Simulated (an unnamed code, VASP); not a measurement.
# The cost of calculations on MoIn2As4

The system is a crystal of composition MoIn2As4. A relaxation of cell and atoms at the r²SCAN+rVV10 level (7 atoms, 4×6×4 k mesh) finished in 2.1 min in the unnamed code, on 4 threads of an Intel Xeon Platinum 8559C (Emerald Rapids).

Starting cell: 7 atoms, space group Pm, edges of 7.429, 3.550 and 6.364 Å, angles of 90°, 70.8° and 90°, 22.65 Å³ per atom. Relaxation of cell and atoms, computed with the unnamed code. Settings: plane waves to 500 eV with PAW; a 4×6×4 k mesh; no spin polarisation. r²SCAN+rVV10 took 2.1 min on 4 threads of an Intel Xeon Platinum 8559C (Emerald Rapids). Result: relaxed volume 23.34 Å³/atom, no gap.

The cell is the same as at the start above. Single point with forces, stress and fields on a grid, run with VASP 6.6.1. Settings: plane waves to 500 eV with PAW (As, In_d, Mo_sv); a 4×6×4 k mesh; no spin polarisation; PBEsol with 1 MPI rank on an Intel Xeon (Emerald Rapids). Result: no gap, pressure 0.2 GPa, largest force 0.054 eV/Å.

The r²SCAN+rVV10 run was launched with `dft run input.yaml --threads 4 --pin off --max-ram 4608MiB --backend cpu --events-out ev --progress --plain --runs-dir out`.

Times are wall-clock times, each measured once on a host shared with other jobs, which makes it rough. The unnamed code was a development build of December 2026, and later builds may differ in speed. Results belong to these settings; their convergence is not shown here.
